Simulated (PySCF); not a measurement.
# Timings for C9H10N3Se: ωB97X-D and PBE0

C9H10N3Se (SMILES Cn1cc(-c2ccc[n-]2)n(C)c1=[Se]) has 23 atoms, and is taken here with a charge of −1 and with spin multiplicity 1. An NMR calculation at the PBE0/pcSseg-1 level (295 basis functions) needed 1.8 min in PySCF, on 1 thread of an Arm Neoverse V1.

Neighbour distances: C–Se 1.84 Å, C–N 1.34 to 1.45 Å, C–C 1.37 to 1.45 Å, C–H 1.08 to 1.10 Å. NMR calculations, computed with PySCF 2.14.0 (with in-house routines). Settings: pcSseg-1 (295 functions); density fitting. Each one ran with 1 thread of an Arm Neoverse V1.

| Method | Mean C shielding (ppm) | Mean H shielding (ppm) | HOMO–LUMO gap (eV) | Wall time | Notes |
| --- | --- | --- | --- | --- | --- |
| PBE0 | 77.4 | 26.23 | 4.68 | 1.8 min | also field gradients and a triplet excitation |
| ωB97X-D | 76.0 | 26.34 | 8.03 | 2.5 min |  |

No cost ratio is given, since the runs differ in settings.

Times are wall-clock times, each measured once on a shared host, where other jobs can slow it. The results hold for the settings shown, and need not be converged.
